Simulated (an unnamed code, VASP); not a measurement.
# The cost of calculations on CuSbO2

The system is a crystal of composition CuSbO2. A run at the HSE06 level (4 atoms, 6×6×4 k mesh) needed 3.4 min in the unnamed code, on 2 threads of an Arm Neoverse N1.

Cell: 4 atoms, space group P4/mmm, edges of 3.432, 3.432 and 4.381 Å, angles of 90°, 12.90 Å³ per atom. Single points with forces and stress, computed with the unnamed code. Settings: no spin polarisation. Each run used 2 threads of an Arm Neoverse N1.

| Method | Basis | k mesh | Gap (eV) | Pressure (GPa) | Wall time | Notes |
| --- | --- | --- | --- | --- | --- | --- |
| PBE | PAW, 420 eV | 8×8×6 | none | 4.0 | 7.9 s | also bands on a path |
| r²SCAN | PAW, 500 eV | 8×8×6 | none | −0.2 | 16 s | also bands on a path and fields on a grid |
| HSE06 | PAW, 420 eV | 6×6×4 | none | −1.4 | 3.4 min | also bands on a path |
| PBE0 | PAW, 420 eV | 6×6×4 | none | −1.5 | 1.9 min |  |

No ratio to PBE is drawn for r²SCAN, HSE06 or PBE0, since the runs differ in settings.

The starting cell is the same as above. Relaxation of cell and atoms, computed with VASP 6.6.1. Settings: plane waves to 600 eV with PAW (Cu, O, Sb); a 4×4×4 k mesh; no spin polarisation. HSE06 result: relaxed volume 12.72 Å³/atom, gap 0.06 eV.

HSE06 includes a first relaxation with PBE.

Starting cell: 4 atoms, space group P4/mmm, edges of 3.463, 3.463 and 4.426 Å, angles of 90°, 13.27 Å³ per atom. Relaxations of cell and atoms, computed with the unnamed code. Settings: a 6×6×6 k mesh; no spin polarisation. Hardware for each run: 2 threads of an Arm Neoverse N1.

| Method | Basis | Relaxed volume (Å³/atom) | Gap (eV) | Wall time | Notes |
| --- | --- | --- | --- | --- | --- |
| LDA | PAW, 420 eV | 12.30 | none | 21 s |  |
| r²SCAN | PAW, 500 eV | 12.90 | none | 51 s | also fields on a grid |

The HSE06 (unnamed code) run was launched with `dft run input.yaml --threads 2 --pin off --max-ram 2211MiB --backend cpu --events-out ev --progress --plain --runs-dir out`.

Times are wall-clock times, each measured once on a host shared with other jobs, which makes it rough. The unnamed code was a development build of December 2026, and later builds may differ in speed. Gaps are read on the k mesh, which can miss the band edges. Results belong to these settings; their convergence is not shown here.
